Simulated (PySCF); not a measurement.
# The cost of calculations on C3H16OSi5

C3H16OSi5 (SMILES CC([SiH2][SiH]([SiH3])[SiH3])C(=O)[SiH3]) has 25 atoms, and is taken here as neutral and with spin multiplicity 1. An NMR calculation at the BHandHLYP/6-31G* level (178 basis functions) needed 32 s in PySCF, on 1 thread of an Intel Xeon 6975P-C (Granite Rapids).

Neighbour distances include: Si–Si 2.33 to 2.35 Å, Si–C 1.91 to 2.05 Å, C–O 1.30 Å, C–C 1.44 to 1.53 Å. NMR calculation, run with PySCF 2.14.0 (with in-house routines). Settings: 6-31G* (178 functions); density fitting. BHandHLYP took 32 s on 1 thread of an Intel Xeon 6975P-C (Granite Rapids). Result: mean C shielding 86.1 ppm, mean H shielding 29.00 ppm, HOMO–LUMO gap 6.94 eV.

The geometry is the same as above. Single point, run with PySCF 2.14.0 (with in-house routines). Settings: 6-31G* (178 functions); density fitting. OLYP took 41 s on 1 thread of an Intel Xeon 6975P-C (Granite Rapids). Result: energy −1646.33237 hartree, HOMO–LUMO gap 2.70 eV, dipole 3.67 D.

Each time is the wall time of a single run on a host shared with other jobs, which makes it rough. Results belong to these settings; their convergence is not shown here.
